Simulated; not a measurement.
GaPH5O2Cl: results and run times by method

GaPH5O2Cl has 10 atoms, and is taken here as neutral and with spin multiplicity 1. A geometry optimisation at the PBE0-D4/def2-SVP level (121 basis functions) needed 35 s, on 4 threads of an Arm Neoverse V2.

Neighbour distances at the start include: Ga–Cl 2.17 Å, Ga–P 2.30 Å, Ga–O 1.77 Å, P–H 1.43 Å. No bond of normal length joins GaPH3OCl and H2O, which come within 2.62 Å. Geometry optimisation, run with an electronic-structure code. Settings: def2-SVP (121 functions). PBE0-D4 took 35 s on 4 threads of an Arm Neoverse V2. Result: energy −2878.68289 hartree, dipole 3.02 D.

Neighbour distances at the start include: Ga–Cl 2.18 Å, Ga–P 2.30 Å, Ga–O 1.76 Å, P–H 1.41 Å. No bond of normal length joins GaPH3OCl and H2O, which come within 2.63 Å. Geometry optimisation, run with an electronic-structure code. Settings: def2-SVP (121 functions). HF took 93 s on 2 threads of an Arm Neoverse N1. Result: energy −2875.63270 hartree, dipole 4.00 D.

The PBE0-D4 run was launched with:
    dft run input.yaml --threads 4 --pin off --max-ram 5120MiB --backend cpu --events-out ev --progress --plain --runs-dir out

Each time is the wall time of a single run on a shared host, where other jobs can slow it. The program was a development build of December 2026, and later builds may differ in speed. Unless noted, its times include a search for a lower state from other starts. The results hold for the settings shown, and need not be converged.
